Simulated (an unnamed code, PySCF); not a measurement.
# The cost of calculations on CH3O

CH3O (SMILES C#[O+].[H][H]) has 5 atoms, and is taken here with a charge of +1 and with spin multiplicity 1. A run at the CCSD(T)/jun-cc-pV(T+d)Z level (120 basis functions) finished in PySCF.

Neighbour distances at the start: C–O 1.10 Å, C–H 1.09 Å, H–H 0.75 Å. No bond of normal length joins CHO and H2, which come within 2.51 Å. Geometry optimisations, computed with the unnamed code.

| Method | Basis | Energy (hartree) | Correlation energy (hartree) | Wall time | Hardware | Notes |
| --- | --- | --- | --- | --- | --- | --- |
| PBE-D4 | def2-TZVPP (104 functions) | −114.64415 | – | 4.7 s | 2 threads, Intel Xeon Platinum 8488C (Sapphire Rapids) |  |
| r²SCAN-D4 | def2-TZVPP (104 functions) | −114.71091 | – | 5.8 s | 2 threads, Intel Xeon Platinum 8488C (Sapphire Rapids) |  |
| B3LYP-D4 | def2-TZVPP (104 functions) | −114.78185 | – | 4.6 s | 2 threads, Intel Xeon Platinum 8488C (Sapphire Rapids) |  |
| B2PLYP | def2-TZVPP (104 functions) | −114.69770 | – | 12 s | 2 threads, Intel Xeon Platinum 8488C (Sapphire Rapids) | 2 frozen orbitals |
| MP2 | def2-TZVPP (104 functions) | −114.54584 | −0.39749 | 30 s | 2 threads, Intel Xeon at 2.5 GHz (Skylake/Cascade Lake) | 2 frozen orbitals |
| CCSD(T) | cc-pV(T+d)Z | −114.56785 | −0.42332 | 69 s | 2 threads, AMD EPYC 7R13 (Zen 3) | 2 frozen orbitals |

No ratio to PBE-D4/def2-TZVPP is drawn for the higher levels, because of different hardware or settings or possibly different numbers of steps.

Another geometry was used too. Neighbour distances: C–O 1.11 Å, C–H 1.11 Å, H–H 0.77 Å. No bond of normal length joins CHO and H2, which come within 2.54 Å. Single points, computed with PySCF 2.14.0 (with in-house routines).

| Method | Basis | Energy (hartree) | Correlation energy (hartree) | HOMO–LUMO gap (eV) | Notes |
| --- | --- | --- | --- | --- | --- |
| BLYP-D3(BJ) | ma-def2-TZVP (88 functions) | −114.75986 | – | 4.99 | density fitting |
| HF | jun-cc-pV(T+d)Z (120 functions) | −114.14478 | – | 16.28 | density fitting |
| PBE0-D3(BJ) | ma-def2-TZVP (88 functions) | −114.63993 | – | 7.73 | density fitting |
| MP2 | jun-cc-pV(T+d)Z (120 functions) | −114.54351 | −0.39864 | – | 2 frozen orbitals |
| CCSD(T) | jun-cc-pV(T+d)Z (120 functions) | −114.56905 | −0.42418 | – | 2 frozen orbitals |

No ratio to BLYP-D3(BJ)/ma-def2-TZVP is drawn for PBE0-D3(BJ)/ma-def2-TZVP, MP2/jun-cc-pV(T+d)Z or CCSD(T)/jun-cc-pV(T+d)Z, since the runs differ in hardware or settings. MP2/jun-cc-pV(T+d)Z gives 94 % of the correlation energy of CCSD(T)/jun-cc-pV(T+d)Z.

The CCSD(T)/cc-pV(T+d)Z run was launched with `dft run input.yaml --threads 2 --pin off --max-ram 5120MiB --backend cpu --events-out ev --progress --plain --runs-dir out`.

Times are wall-clock times, each measured once on a host shared with other jobs, which makes it rough. The times of the unnamed code are those of a development build of December 2026. Unless noted, its times include a search for a lower state from other starts. Results belong to these settings; their convergence is not shown here.
